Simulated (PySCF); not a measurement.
C7H9NO at 2 levels of theory: results, times and hardware

C7H9NO (SMILES COCc1ccncc1) has 18 atoms, and is taken here as neutral and with spin multiplicity 1. An NMR calculation at the PBE0/pcSseg-1 level (198 basis functions) took 29 s in PySCF, on 1 thread of an Arm Neoverse V2. Every run below took under five minutes.

Neighbour distances: C–O 1.40 to 1.41 Å, C–N 1.32 Å, C–C 1.38 to 1.50 Å, C–H 1.08 to 1.10 Å. NMR calculations, run with PySCF 2.14.0 (with in-house routines). Settings: density fitting. Each run used 1 thread of an Arm Neoverse V2.

Method  Basis                         Mean C shielding (ppm)  Mean H shielding (ppm)  HOMO–LUMO gap (eV)  Wall time  Notes
LDA     ANO-RCC-VDZP (171 functions)  67.7                    25.24                   4.00                1.7 min
PBE0    pcSseg-1 (198 functions)      64.7                    25.65                   6.76                29 s       continuum solvent, tetrahydrofuran

No cost ratio is given, since the runs differ in settings.

Times are wall-clock times, each measured once on a host shared with other jobs, which makes it rough. Results belong to these settings; their convergence is not shown here.
